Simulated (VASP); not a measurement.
# Sn4Ge3 at 2 levels of theory: results, times and hardware

The system is a crystal of composition Sn4Ge3. A run at the r²SCAN level (14 atoms, 6×6×6 k mesh) finished in 44 min in VASP, with 1 MPI rank on an Intel Xeon.

Cell: 14 atoms, space group I-43d, edges of 7.641 Å, angles of 109.5°, 24.53 Å³ per atom. Single points with forces and stress, computed with VASP 6.6.1. Settings: a 6×6×6 k mesh; no spin polarisation.

| Method | Basis | Gap (eV) | Pressure (GPa) | Largest force (eV/Å) | Wall time | Hardware | Notes |
| --- | --- | --- | --- | --- | --- | --- | --- |
| PBE | PAW (Ge_d, Sn_d), 500 eV | none | 0.0 | 0.000 | 9.0 min | 1 MPI rank, AMD EPYC (Zen 5) | also fields on a grid |
| r²SCAN | PAW (Ge_d, Sn_d), 550 eV | none | −1.8 | 0.025 | 44 min | 1 MPI rank, Intel Xeon |  |

No cost ratio is given, since the runs differ in hardware and settings. The time of r²SCAN includes a first step with PBE, which took 12 min.

Each step of the r²SCAN run was launched with `mpirun -np 1 vasp_std > vasp.out`.

Each time is the wall time of a single run on a shared host, where other jobs can slow it. Results belong to these settings; their convergence is not shown here.
